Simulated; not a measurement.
# What r²SCAN and CCSD(T) cost for AlH4SeO2

AlH4SeO2 has 8 atoms, and is taken here as neutral and with spin multiplicity 2. A run at the CCSD(T)/def2-SVP level (98 basis functions) needed 23 s, on 2 threads of an Arm Neoverse V2.

Neighbour distances include: Al–Se 2.44 Å, Al–O 1.71 Å, Se–H 1.47 Å, Al–H 1.70 Å. Single points, run with an electronic-structure code. Settings: unrestricted. Each one ran with 2 threads of an Arm Neoverse V2.

| Method | Basis | Energy (hartree) | Correlation energy (hartree) | Wall time | Notes |
| --- | --- | --- | --- | --- | --- |
| MP2 | def2-TZVPP (208 functions) | −2794.82750 | −0.83929 | 6.0 s | 16 frozen orbitals |
| CCSD(T) | def2-SVP (98 functions) | −2794.12344 | −0.71823 | 23 s | 16 frozen orbitals |

No ratio is drawn from the two times, since the runs differ in settings.

Another geometry was used too. Neighbour distances include: Al–Se 2.47 Å, Al–O 1.64 to 1.65 Å, Se–H 1.44 Å, Al–H 1.55 Å. Single point, run with an electronic-structure code. Settings: def2-SVP (98 functions); unrestricted; no search from other starts. r²SCAN-D4 took 3.9 s on 2 threads of an Arm Neoverse V2. Result: energy −2796.31056 hartree.

The CCSD(T)/def2-SVP run was launched with `dft run input.yaml --threads 2 --pin off --max-ram 4350MiB --events-out events.jsonl --progress --plain --runs-dir runs`.

Each time is the wall time of a single run on a shared host, where other jobs can slow it. The program was a development build of December 2026, and later builds may differ in speed. Unless noted, its times include a search for a lower state from other starts. Results belong to these settings; their convergence is not shown here.
